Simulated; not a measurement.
# Timings for Al31P33: PBEsol and HSE06

The system is a supercell of composition Al31P33 with a charge of −2 per cell. A run at the HSE06 level (64 atoms, 1×1×1 shifted k mesh) finished in 3.0 min, on 7 threads of an Arm Neoverse V2. Every run below took under five minutes.

Starting cell: 64 atoms, edges of 10.940 Å, angles of 90°, 20.46 Å³ per atom. Relaxation of the atoms, run with an electronic-structure code. Further output: populations. Settings: plane waves to 420 eV with PAW; a 1×1×1 shifted k mesh; no spin polarisation; symmetry off. PBEsol took 68 s on 7 threads of an Arm Neoverse V2. Result: gap 0.53 eV.

Cell: 64 atoms, edges of 10.940 Å, angles of 90°, 20.46 Å³ per atom. Its atoms' positions may differ from those above. Single point with forces, populations and analysis of states, computed with an electronic-structure code. Settings: plane waves to 420 eV with PAW; a 1×1×1 shifted k mesh; no spin polarisation; symmetry off. HSE06 took 3.0 min on 7 threads of an Arm Neoverse V2. Result: gap 0.92 eV, largest force 0.376 eV/Å.

The HSE06 run was launched with `dft run in.yaml --threads 7 --pin off --max-ram 13300MiB --runs-dir r --events-out ev --progress --plain`.

Times are wall-clock times, each measured once on a host shared with other jobs, which makes it rough. The times of the program are those of a development build of December 2026. Gaps lie between the cell's highest filled and lowest empty level on the k mesh. The results hold for the settings shown, and need not be converged.
